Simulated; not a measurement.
# Timings for InGaBGeH3: HF and r²SCAN

InGaBGeH3 has 7 atoms, and is taken here as neutral and with spin multiplicity 1. A run at the r²SCAN-D4/def2-SVP level (119 basis functions) finished in 3.6 s, on 2 threads of an Arm Neoverse V2.

Neighbour distances: In–Ge 2.93 Å, In–Ga 3.18 Å, B–Ge 1.93 Å, B–H 1.19 to 1.20 Å. No bond of normal length joins InGaBGeH2 and H, which come within 2.31 Å. Single points, computed with an electronic-structure code. Each one ran with 2 threads of an Arm Neoverse V2.

| Method | Basis | Energy (hartree) | HOMO–LUMO gap (eV) | Wall time | Notes |
| --- | --- | --- | --- | --- | --- |
| r²SCAN-D4 | def2-SVP (119 functions) | −4218.10460 | 1.58 | 3.6 s | no search from other starts; core potential |
| HF | STO-3G (71 functions) | −9661.39336 | – | 10 s |  |

No ratio is drawn from the two times, since the runs differ in settings.

The r²SCAN-D4/def2-SVP run was launched with `dft run input.yaml --threads 2 --pin off --max-ram 4350MiB --events-out events.jsonl --progress --plain --runs-dir runs`.

Each time is the wall time of a single run on a shared host, where other jobs can slow it. The times of the program are those of a development build of December 2026. Unless noted, its times include a search for a lower state from other starts. Results belong to these settings; their convergence is not shown here.
